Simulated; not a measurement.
# VCrB4 at 2 levels of theory: results, times and hardware

The system is a crystal of composition VCrB4. A run at the r²SCAN level (6 atoms, 12×12×6 k mesh) needed 8.0 s, on 1 thread of an Intel Xeon 6975P-C (Granite Rapids). Every run below took under ten seconds.

Cell: 6 atoms, space group P6/mmm, edges of 2.997, 2.997 and 5.935 Å, angles of 90°, 90° and 120°, 7.69 Å³ per atom. Single points with forces and stress, run with an electronic-structure code. Settings: a 12×12×6 k mesh; no spin polarisation. Each run used 1 thread of an Intel Xeon 6975P-C (Granite Rapids).
- PBE (plane waves to 420 eV with PAW): 2.4 s; no gap, pressure −1.2 GPa, largest force 0.015 eV/Å
- r²SCAN (plane waves to 500 eV with PAW; also fields on a grid): 8.0 s; no gap, pressure −5.0 GPa, largest force 0.006 eV/Å

No cost ratio is given, since the runs differ in settings.

The r²SCAN run was launched with `dft run input.yaml --threads 1 --pin off --max-ram 2560MiB --backend cpu --events-out ev --progress --plain --runs-dir out`.

Times are wall-clock times, each measured once on a shared host, where other jobs can slow it. The program was a development build of December 2026, and later builds may differ in speed. Results belong to these settings; their convergence is not shown here.
